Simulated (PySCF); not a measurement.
# The cost of calculations on C6H12Si

C6H12Si (SMILES C=C(C)C1C[SiH2]C1) has 19 atoms, and is taken here as neutral and with spin multiplicity 1. An NMR calculation at the PBE0/pcSseg-1 level (186 basis functions) took 27 s in PySCF, on 1 thread of an Arm Neoverse V2. Every run below took under a minute.

Neighbour distances: Si–C 1.89 Å, C–C 1.34 to 1.56 Å, Si–H 1.50 Å, C–H 1.09 to 1.11 Å. NMR calculations, run with PySCF 2.14.0 (with in-house routines). Settings: pcSseg-1 (186 functions); density fitting. Each run used 1 thread of an Arm Neoverse V2.

| Method | Mean C shielding (ppm) | Mean H shielding (ppm) | HOMO–LUMO gap (eV) | Wall time | Notes |
| --- | --- | --- | --- | --- | --- |
| PBE0 | 122.4 | 28.54 | 7.41 | 27 s | continuum solvent, water |
| mPW1PW91 | 121.5 | 28.67 | 7.38 | 25 s |  |

No ratio is drawn from the two times, since the runs differ in settings.

Each time is the wall time of a single run on a shared host, where other jobs can slow it. The results hold for the settings shown, and need not be converged.
